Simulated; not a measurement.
How long does PBE0 take for ThPt2Si2?

The system is a crystal of composition ThPt2Si2. A run at the PBE0-D4 level (5 atoms, 6×6×6 k mesh) took 48 s, on 8 threads of an Arm Neoverse V2.

Starting cell: 5 atoms, space group I4/mmm, edges of 5.794 Å, angles of 137.3°, 137.3° and 62.1°, 17.72 Å³ per atom. Relaxations at fixed volume, run with an electronic-structure code. Settings: an 8×8×8 k mesh; no spin polarisation. Each one ran with 8 threads of an Arm Neoverse V1.

Method             Basis        Gap (eV)  Wall time
PBEsol-D3(BJ)      PAW, 420 eV  none      7.1 s
revPBE-D3(BJ)      PAW, 420 eV  none      5.4 s
r²SCAN-D3(BJ)-ATM  PAW, 500 eV  none      14 s

No ratio to PBEsol-D3(BJ) is drawn for r²SCAN-D3(BJ)-ATM, since the runs differ in settings.

The cell is the same as at the start above. Single points with forces, stress, populations and fields on a grid, computed with an electronic-structure code. Settings: plane waves to 420 eV with PAW; a 6×6×6 k mesh; no spin polarisation. Hardware for each run: 8 threads of an Arm Neoverse V2.

Method   Gap (eV)  Pressure (GPa)  Largest force (eV/Å)  Wall time  Notes
PBE      none      4.0             0.021                 1.1 s
PBE0-D4  none      −4.2            0.168                 48 s       also DOS

No cost ratio is given, since the runs differ in settings.

The PBE0-D4 run was launched with:
    dft run input.yaml --threads 8 --pin off --max-ram 12288MiB --backend cpu --events-out ev --progress --plain --runs-dir out

Each time is the wall time of a single run on a host shared with other jobs, which makes it rough. The program was a development build of December 2026, and later builds may differ in speed. The results hold for the settings shown, and need not be converged.
